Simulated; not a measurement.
How long does HSE06 take for BaAlBO3F2?

The system is a crystal of composition BaAlBO3F2. A run at the HSE06 level (16 atoms, 6×6×2 k mesh) needed 2.4 min, on one NVIDIA H100 GPU and 2 threads of an AMD EPYC 7R13 (Zen 3). Every run below took under five minutes.

Cell: 16 atoms, space group P-62c, edges of 4.887, 4.887 and 9.372 Å, angles of 90°, 90° and 120°, 12.11 Å³ per atom. Single points with forces, stress and bands on a path, computed with an electronic-structure code. Settings: no spin polarisation. Each one ran with one NVIDIA H100 GPU and 2 threads of an AMD EPYC 7R13 (Zen 3).

Method  Basis        k mesh  Gap (eV)  Pressure (GPa)  Largest force (eV/Å)  Wall time  Notes
PBE     PAW, 420 eV  6×6×4   6.43      4.1             0.271                 6.8 s      also fields on a grid
r²SCAN  PAW, 500 eV  6×6×4   7.20      0.0             0.002                 9.1 s
HSE06   PAW, 420 eV  6×6×2   8.30      0.2             0.156                 2.4 min    also fields on a grid
PBE0    PAW, 420 eV  6×6×2   9.05      0.1             0.150                 3.3 min

No ratio to PBE is drawn for r²SCAN, HSE06 or PBE0, since the runs differ in settings.

Starting cell: 16 atoms, space group P-62c, edges of 4.927, 4.927 and 9.594 Å, angles of 90°, 90° and 120°, 12.61 Å³ per atom. Relaxations of cell and atoms, run with an electronic-structure code. Settings: a 6×6×4 k mesh; no spin polarisation.

Method      Basis        Relaxed volume (Å³/atom)  Gap (eV)  Wall time  Hardware
PBE-D3(BJ)  PAW, 420 eV  12.25                     6.31      2.0 min    4 threads, Intel Xeon at 2.7 GHz
r²SCAN      PAW, 500 eV  12.11                     7.20      30 s       1 × NVIDIA H100 + 2 threads, AMD EPYC 7R13 (Zen 3)

No cost ratio is given, since the runs differ in hardware and settings.

Times are wall-clock times, each measured once on a shared host, where other jobs can slow it. Other jobs may have used the GPU too. The program was a development build of December 2026, and later builds may differ in speed. Gaps are read on the k mesh, which can miss the band edges. Results belong to these settings; their convergence is not shown here.
